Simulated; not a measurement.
# How long does CCSD(T) take for SiHSO?

SiHSO has 4 atoms, and is taken here with a charge of −1 and with spin multiplicity 1. A run at the CCSD(T)/def2-TZVPPD level (156 basis functions) took 13 s, on 2 threads of an Arm Neoverse V2. Every run below took under a minute.

Neighbour distances: Si–S 2.20 Å, S–O 1.73 Å, Si–O 1.74 Å, Si–H 1.56 Å. Single points, computed with an electronic-structure code. Settings: def2-TZVPPD (156 functions). Hardware for each run: 2 threads of an Arm Neoverse V2.

| Method | Energy (hartree) | Correlation energy (hartree) | HOMO–LUMO gap (eV) | Wall time | Notes |
| --- | --- | --- | --- | --- | --- |
| PBE-D4 | −763.20886 | – | – | 1.2 s |  |
| r²SCAN-D4 | −763.50308 | – | – | 2.4 s |  |
| B3LYP-D4 | −763.63832 | – | – | 1.9 s |  |
| PBE0-D4 | −763.25491 | – | 4.18 | 1.6 s |  |
| ωB97M-V | −763.53630 | – | – | 5.5 s |  |
| CCSD(T) | −762.54672 | −0.58930 | – | 13 s | 11 frozen orbitals |

At the same numerical settings on the same kind of machine, r²SCAN-D4 took about 1.9 times as long as PBE-D4, ωB97M-V about 4.4 times and CCSD(T) about 10 times.

Neighbour distances at the start: Si–S 2.23 Å, S–O 1.74 Å, Si–O 1.69 Å, Si–H 1.51 Å. Geometry optimisations, computed with an electronic-structure code.

| Method | Basis | Energy (hartree) | Wall time | Hardware |
| --- | --- | --- | --- | --- |
| r²SCAN-D4 | STO-3G (24 functions) | −754.46953 | 32 s | 1 thread, Intel Xeon at 2.5 GHz (Skylake/Cascade Lake) |
| PBE0-D4 | def2-TZVPD (138 functions) | −763.25464 | 12 s | 2 threads, Arm Neoverse V2 |

No ratio is drawn from the two times, since the runs differ in hardware and settings. A busy host probably lengthened the run of r²SCAN-D4/STO-3G.

Neighbour distances at the start: Si–S 2.26 Å, S–O 1.79 Å, Si–O 1.80 Å, Si–H 1.58 Å. Geometry optimisation, run with an electronic-structure code. Settings: def2-TZVPD (138 functions). MP2 took 45 s on 1 thread of an Arm Neoverse V1. Result: energy −762.48843 hartree, correlation energy −0.53266 hartree.

The CCSD(T)/def2-TZVPPD run was launched with `dft run in.yaml --threads 2 --pin off --events-out ev --progress --plain --max-ram 4352MiB`.

Each time is the wall time of a single run on a shared host, where other jobs can slow it. The times of the program are those of a development build of December 2026. Unless noted, its times include a search for a lower state from other starts. Results belong to these settings; their convergence is not shown here.
